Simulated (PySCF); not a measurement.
# C5H6F2: results and run times by method

C5H6F2 (SMILES C=C(F)C(F)=CC) has 13 atoms, and is taken here as neutral and with spin multiplicity 1. An NMR calculation at the B3LYP/pcSseg-1 level (149 basis functions) finished in 13 s in PySCF, on 1 thread of an Arm Neoverse V1.

Neighbour distances: C–F 1.33 to 1.34 Å, C–C 1.33 to 1.49 Å, C–H 1.09 to 1.10 Å. NMR calculations, computed with PySCF 2.14.0 (with in-house routines). Settings: pcSseg-1 (149 functions); density fitting. Each run used 1 thread of an Arm Neoverse V1.
- BLYP: 20 s; mean C shielding 67.8 ppm, mean H shielding 27.96 ppm, HOMO–LUMO gap 3.93 eV
- KT3: 20 s; mean C shielding 82.5 ppm, mean H shielding 27.96 ppm, HOMO–LUMO gap 4.00 eV
- B3LYP: 13 s; mean C shielding 70.5 ppm, mean H shielding 27.92 ppm, HOMO–LUMO gap 5.49 eV
- CAM-B3LYP: 18 s; mean C shielding 72.2 ppm, mean H shielding 27.83 ppm, HOMO–LUMO gap 8.25 eV
- ωB97X-D: 17 s; mean C shielding 75.9 ppm, mean H shielding 27.88 ppm, HOMO–LUMO gap 9.40 eV

With matching settings and hardware, B3LYP took about 0.66 times as long as BLYP. A ratio under one can come from fewer iterations or a quieter host.

Each time is the wall time of a single run on a host shared with other jobs, which makes it rough. The results hold for the settings shown, and need not be converged.
